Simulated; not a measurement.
# The cost of calculations on C4H5N3OS

C4H5N3OS (SMILES COc1nsnc1C=N) has 14 atoms, and is taken here as neutral and with spin multiplicity 1. A run at the CCSD(T)/def2-SVP level (155 basis functions) took 55 s, on 4 threads of an Arm Neoverse V1. Every run below took under a minute.

Neighbour distances include: N–S 1.64 to 1.65 Å, C–O 1.33 to 1.42 Å, C–N 1.27 to 1.31 Å, C–C 1.45 to 1.47 Å. Single points, computed with an electronic-structure code. Each one ran with 4 threads of an Arm Neoverse V1.
- MP2 (def2-TZVPP, 360 functions; 13 frozen orbitals): 14 s; energy −791.87886 hartree, correlation energy −1.64171 hartree
- CCSD(T) (def2-SVP, 155 functions; 13 frozen orbitals): 55 s; energy −791.05212 hartree, correlation energy −1.42172 hartree

No cost ratio is given, since the runs differ in settings.

Another geometry was used too. Neighbour distances include: N–S 1.61 to 1.63 Å, C–O 1.32 to 1.42 Å, C–N 1.26 to 1.32 Å, C–C 1.44 to 1.45 Å. Single point, run with an electronic-structure code. Settings: def2-SVP (155 functions); no search from other starts. r²SCAN-D4 took 2.4 s on 4 threads of an Arm Neoverse V1. Result: energy −792.40252 hartree.

The CCSD(T)/def2-SVP run was launched with `dft run input.yaml --threads 4 --pin off --max-ram 7830MiB --events-out events.jsonl --progress --plain --runs-dir runs`.

Each time is the wall time of a single run on a host shared with other jobs, which makes it rough. The program was a development build of December 2026, and later builds may differ in speed. Unless noted, its times include a search for a lower state from other starts. Results belong to these settings; their convergence is not shown here.
